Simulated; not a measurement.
# GeHIF: results and run times by method

GeHIF has 4 atoms, and is taken here with a charge of +1 and with spin multiplicity 1. A run at the RPA@PBE/def2-QZVPD level (271 basis functions) needed 15 s, on 2 threads of an Arm Neoverse V2. Every run below took under a minute.

Neighbour distances: Ge–I 2.51 Å, Ge–F 1.74 Å, Ge–H 1.56 Å. Single point, computed with an electronic-structure code. Settings: def2-QZVPD (271 functions); core potential. RPA@PBE (14 frozen orbitals) took 15 s on 2 threads of an Arm Neoverse V2. Result: energy −2473.46540 hartree, correlation energy −1.67685 hartree.

Another geometry was used too. Neighbour distances: Ge–I 2.60 Å, Ge–F 1.99 Å, Ge–H 1.31 Å. The geometry need not be a minimum. Single point with forces, run with an electronic-structure code. Settings: x2c-TZVPPall (153 functions). LC-ωPBE took 7.5 s on 4 threads of an Arm Neoverse V2. Result: energy −9314.03136 hartree.

The RPA@PBE/def2-QZVPD run was launched with `dft run input.yaml --threads 2 --pin off --max-ram 5400MiB --backend cpu --events-out ev --progress --plain --runs-dir out`.

Times are wall-clock times, each measured once on a host shared with other jobs, which makes it rough. The times of the program are those of a development build of December 2026. Unless noted, its times include a search for a lower state from other starts. The results hold for the settings shown, and need not be converged.
